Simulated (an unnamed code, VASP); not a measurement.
# The cost of calculations on TiSeS

The system is a crystal of composition TiSeS. A relaxation of cell and atoms at the HSE06 level (3 atoms, 6×6×4 k mesh) took 5.5 min in the unnamed code, on one NVIDIA H100 GPU and 2 threads of an AMD EPYC 7R13 (Zen 3).

Starting cell: 3 atoms, space group P3m1, edges of 3.488, 3.488 and 6.182 Å, angles of 90°, 90° and 120°, 21.71 Å³ per atom. Relaxations of cell and atoms, computed with the unnamed code. Settings: no spin polarisation.

| Method | Basis | k mesh | Relaxed volume (Å³/atom) | Gap (eV) | Wall time | Hardware |
| --- | --- | --- | --- | --- | --- | --- |
| PBE | PAW, 420 eV | 6×6×4 | 22.85 | none | 30 s | 1 thread, Arm Neoverse V1 |
| r²SCAN | PAW, 500 eV | 9×9×5 | 21.68 | none | 63 s | 2 threads, Intel Xeon at 2.5 GHz (Skylake/Cascade Lake) |
| HSE06 | PAW, 420 eV | 6×6×4 | 23.14 | 0.34 | 5.5 min | 1 × NVIDIA H100 + 2 threads, AMD EPYC 7R13 (Zen 3) |
| PBE0 | PAW, 420 eV | 6×6×4 | 23.15 | 0.98 | 7.8 min | 1 × NVIDIA H100 + 2 threads, AMD EPYC 7R13 (Zen 3) |

No ratio to PBE is drawn for r²SCAN, HSE06 or PBE0, since the runs differ in hardware and settings. The cell relaxes to 23.14 Å³ per atom with HSE06, against 22.85 with PBE.

The cell is the same as at the start above. Single points with forces and stress, run with VASP 6.6.1. Settings: no spin polarisation.

| Method | Basis | k mesh | Gap (eV) | Pressure (GPa) | Largest force (eV/Å) | Hardware |
| --- | --- | --- | --- | --- | --- | --- |
| PBE | PAW (S, Se, Ti_sv), 900 eV | 9×9×5 | none | 0.7 | 0.267 | 1 MPI rank, Intel Xeon Platinum 8488C (Sapphire Rapids) |
| r²SCAN | PAW (S, Se, Ti_sv), 550 eV | 9×9×5 | none | 0.1 | 0.028 | 1 MPI rank, AMD EPYC (Zen 5) |
| B3LYP | PAW (S, Se, Ti_sv), 400 eV | 6×6×2 | 0.68 | 2.8 | 0.056 | 1 MPI rank, AMD EPYC (Zen 5) |

Each step of the B3LYP run was launched with `mpirun -np 1 vasp_std > vasp.out`.

Times are wall-clock times, each measured once on a host shared with other jobs, which makes it rough. Other jobs may have used the GPU too. The unnamed code was a development build of December 2026, and later builds may differ in speed. Gaps are read on the k mesh, which can miss the band edges. The results hold for the settings shown, and need not be converged.
